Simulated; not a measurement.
# FeCdP2S6: results and run times by method

The system is a crystal of composition FeCdP2S6. A run at the r²SCAN level (10 atoms, 6×6×4 k mesh) finished in 14 min, on 2 threads of an Arm Neoverse N1.

Cell: 10 atoms, space group C2, edges of 6.136, 6.136 and 7.090 Å, angles of 98.3°, 98.3° and 120°, 22.11 Å³ per atom. Single points with forces, stress, Bader charges, populations and fields on a grid, run with an electronic-structure code. Settings: plane waves to 500 eV with PAW; a 6×6×4 k mesh; spin-polarised. Each run used 2 threads of an Arm Neoverse N1.

| Method | Gap (eV) | Pressure (GPa) | Largest force (eV/Å) | Net moment (μB) | Wall time |
| --- | --- | --- | --- | --- | --- |
| PBE | 0.37 | 0.0 | 0.109 | 4.00 | 5.5 min |
| r²SCAN | 1.06 | −1.4 | – | 4.00 | 14 min |

No cost ratio is given, since the runs differ in settings. The gap is 0.69 eV wider with r²SCAN than with PBE.

The r²SCAN run was launched with `dft run input.yaml --threads 2 --pin off --max-ram 4096MiB --backend cpu --events-out ev --progress --plain --runs-dir out`.

Each time is the wall time of a single run on a host shared with other jobs, which makes it rough. The times of the program are those of a development build of December 2026. With spin, its times can include a search for a lower state. Gaps are read on the k mesh, which can miss the band edges. Results belong to these settings; their convergence is not shown here.
